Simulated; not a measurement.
# The cost of calculations on Al2NH3S

Al2NH3S has 7 atoms, and is taken here as neutral and with spin multiplicity 1. A run at the CCSD(T)/def2-TZVPP level (199 basis functions) took 52 s, on 2 threads of an Arm Neoverse V1. Every run below took under a minute.

Neighbour distances include: Al–S 2.14 to 2.23 Å, Al–Al 2.65 Å, Al–N 1.67 Å, Al–H 1.56 to 1.65 Å. Single points, run with an electronic-structure code. Settings: def2-TZVPP (199 functions). Hardware for each run: 2 threads of an Arm Neoverse V1.
- PBE-D4: 2.9 s; energy −939.18645 hartree
- r²SCAN-D4: 6.0 s; energy −939.58182 hartree
- B3LYP-D4: 3.7 s; energy −939.75963 hartree
- PBE0-D4: 3.8 s; energy −939.25806 hartree, HOMO–LUMO gap 3.47 eV
- ωB97M-V: 13 s; energy −939.61121 hartree
- CCSD(T) (16 frozen orbitals): 52 s; energy −938.23485 hartree, correlation energy −0.60563 hartree

On like hardware and at like settings, r²SCAN-D4 took about 2.1 times as long as PBE-D4, ωB97M-V about 4.4 times and CCSD(T) about 18 times.

The CCSD(T) run was launched with `dft run in.yaml --threads 2 --pin off --events-out ev --progress --plain --max-ram 4352MiB`.

Times are wall-clock times, each measured once on a host shared with other jobs, which makes it rough. The program was a development build of December 2026, and later builds may differ in speed. Unless noted, its times include a search for a lower state from other starts. Results belong to these settings; their convergence is not shown here.
